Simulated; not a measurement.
# The cost of calculations on Hf6SnO16

The system is a supercell of composition Hf6SnO16 with a charge of −4 per cell. A run at the HSE06 level (23 atoms, 1×1×1 shifted k mesh) took 12 s, on one NVIDIA H100 GPU and 2 threads of an AMD EPYC 7R13 (Zen 3). Every run below took under a minute.

Cell: 23 atoms, edges of 7.192, 7.352 and 7.330 Å, angles of 58.7°, 60.8° and 60.5°, 11.91 Å³ per atom. Single points with forces, run with an electronic-structure code. Settings: no spin polarisation. Each run used one NVIDIA H100 GPU and 2 threads of an AMD EPYC 7R13 (Zen 3).

| Method | Basis | k mesh | Gap (eV) | Largest force (eV/Å) | Wall time |
| --- | --- | --- | --- | --- | --- |
| PBE | PAW (an earlier set), 420 eV | 2×2×2 shifted | 3.54 | 0.395 | 3.2 s |
| r²SCAN | PAW (an earlier set), 500 eV | 1×1×1 shifted | 4.27 | 0.307 | 3.6 s |
| HSE06 | PAW (an earlier set), 420 eV | 1×1×1 shifted | 5.37 | 0.438 | 12 s |

No ratio to PBE is drawn for r²SCAN or HSE06, since the runs differ in settings.

Each time is the wall time of a single run on a shared host, where other jobs can slow it. Other jobs may have used the GPU too. The times of the program are those of a development build of December 2026. Gaps lie between the cell's highest filled and lowest empty level on the k mesh. The 1×1×1 mesh is coarse, and a denser one would cost more. Results belong to these settings; their convergence is not shown here.
